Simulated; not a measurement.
GeN3H6F at 3 levels of theory: results, times and hardware

GeN3H6F (SMILES N[NH][GeH]([NH2])[F]) has 11 atoms, and is taken here as neutral and with spin multiplicity 1. A run at the CCSD(T)/def2-SVP level (118 basis functions) needed 18 s, on 2 threads of an Intel Xeon Platinum 8259CL (Cascade Lake). Every run below took under a minute.

Neighbour distances include: Ge–F 1.76 Å, Ge–N 1.81 Å, N–N 1.40 Å, Ge–H 1.53 Å. Single points, run with an electronic-structure code. Each run used 2 threads of an Intel Xeon Platinum 8259CL (Cascade Lake).

Method   Basis                       Energy (hartree)  Correlation energy (hartree)  Wall time  Notes
MP2      def2-TZVPP (256 functions)  −2342.94307       −1.14593                      8.4 s      13 frozen orbitals
CCSD(T)  def2-SVP (118 functions)    −2342.17691       −0.97818                      18 s       13 frozen orbitals

No ratio is drawn from the two times, since the runs differ in settings.

Another geometry was used too. Neighbour distances include: Ge–F 1.75 Å, Ge–N 1.80 to 1.84 Å, N–N 1.46 Å, Ge–H 1.50 Å. Single point, run with an electronic-structure code. Settings: def2-SVP (118 functions); no search from other starts. r²SCAN-D4 took 2.1 s on 2 threads of an Intel Xeon Platinum 8259CL (Cascade Lake). Result: energy −2344.11634 hartree, HOMO–LUMO gap 4.62 eV.

The CCSD(T)/def2-SVP run was launched with:
    dft run input.yaml --threads 2 --pin off --max-ram 5220MiB --events-out events.jsonl --progress --plain --runs-dir runs

Times are wall-clock times, each measured once on a shared host, where other jobs can slow it. The program was a development build of December 2026, and later builds may differ in speed. Unless noted, its times include a search for a lower state from other starts. The results hold for the settings shown, and need not be converged.
